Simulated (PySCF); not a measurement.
# C6H6N2: results and run times by method

C6H6N2 (SMILES C=C(C#N)CCC#N) has 14 atoms, and is taken here as neutral and with spin multiplicity 1. An NMR calculation at the PBE0/pcSseg-1 level (166 basis functions) finished in 12 s in PySCF, on 1 thread of an Arm Neoverse V2. Every run below took under a minute.

Neighbour distances: C–N 1.16 Å, C–C 1.34 to 1.54 Å, C–H 1.09 to 1.10 Å. NMR calculation, run with PySCF 2.14.0 (with in-house routines). Settings: pcSseg-1 (166 functions); density fitting. PBE0 took 12 s on 1 thread of an Arm Neoverse V2. Result: mean C shielding 89.3 ppm, mean H shielding 27.64 ppm, HOMO–LUMO gap 6.67 eV.

The geometry is the same as above. Single point, computed with PySCF 2.14.0 (with in-house routines). Settings: ma-def2-SVP (174 functions); density fitting; continuum solvent, water. ωB97X-D3(BJ) took 8.3 s on 1 thread of an Arm Neoverse V2. Result: energy −341.62047 hartree, HOMO–LUMO gap 11.05 eV, dipole 5.47 D.

Times are wall-clock times, each measured once on a host shared with other jobs, which makes it rough. The results hold for the settings shown, and need not be converged.
